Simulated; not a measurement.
C4H10O2: results and run times by method

C4H10O2 has 16 atoms, and is taken here with a charge of +1 and with spin multiplicity 2. A run at the CCSD(T)/def2-TZVPP level (326 basis functions) took 50 s, on one NVIDIA H100 GPU and 2 threads of an AMD EPYC 7R13 (Zen 3). Every run below took under a minute.

Neighbour distances: C–O 1.38 to 1.41 Å, C–C 1.51 Å, C–H 1.09 to 1.11 Å. Single points, run with an electronic-structure code. Settings: unrestricted. Each one ran with one NVIDIA H100 GPU and 2 threads of an AMD EPYC 7R13 (Zen 3).

Method     Basis                       Energy (hartree)  Correlation energy (hartree)  Wall time  Notes
PBE-D4     def2-TZVPP (326 functions)  −308.28541        –                             5.5 s
r²SCAN-D4  def2-TZVPP (326 functions)  −308.48137        –                             9.0 s
B3LYP-D4   def2-TZVPP (326 functions)  −308.66759        –                             4.5 s
PBE0-D4    def2-TZVPP (326 functions)  −308.29408        –                             7.5 s
ωB97M-V    def2-TZVPP (326 functions)  −308.49591        –                             8.6 s
B2PLYP     def2-TZVPP (326 functions)  −308.38097        –                             6.0 s      6 frozen orbitals
MP2        def2-QZVPP (642 functions)  −308.00550        −1.19355                      15 s       6 frozen orbitals
CCSD(T)    def2-TZVPP (326 functions)  −308.02418        −1.22666                      50 s       6 frozen orbitals

No ratio to PBE-D4/def2-TZVPP is drawn for the higher levels, because of different settings or searches for a lower state.

The CCSD(T)/def2-TZVPP run was launched with:
    dft run in.yaml --threads 2 --pin off --events-out ev --progress --plain --max-ram 22528MiB --backend cuda --devices 0, --max-vram 18GiB

Times are wall-clock times, each measured once on a shared host, where other jobs can slow it. Other jobs may have used the GPU too. The times of the program are those of a development build of December 2026. Unless noted, its times include a search for a lower state from other starts. The results hold for the settings shown, and need not be converged.
